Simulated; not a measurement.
# How long does r²SCAN take for Cu34B?

The system is a supercell of composition Cu34B. A run at the r²SCAN level (35 atoms, 3×3×2 k mesh) took 8.7 s, on one NVIDIA H100 GPU and 2 threads of an AMD EPYC 7R13 (Zen 3). Every run below took under a minute.

Cell: 35 atoms, edges of 7.701, 7.701 and 10.268 Å, angles of 60°, 12.30 Å³ per atom. Single points with forces, run with an electronic-structure code. Settings: a 3×3×2 k mesh; no spin polarisation. Hardware for each run: one NVIDIA H100 GPU and 2 threads of an AMD EPYC 7R13 (Zen 3).

| Method | Basis | Gap (eV) | Largest force (eV/Å) | Wall time |
| --- | --- | --- | --- | --- |
| LDA | PAW (an earlier set), 420 eV | none | 0.128 | 8.8 s |
| PBEsol | PAW (an earlier set), 420 eV | none | 0.070 | 11 s |
| r²SCAN | PAW (an earlier set), 500 eV | none | 0.068 | 8.7 s |

No ratio to LDA is drawn for r²SCAN, since the runs differ in settings.

Times are wall-clock times, each measured once on a host shared with other jobs, which makes it rough. Other jobs may have used the GPU too. The times of the program are those of a development build of December 2026. Results belong to these settings; their convergence is not shown here.
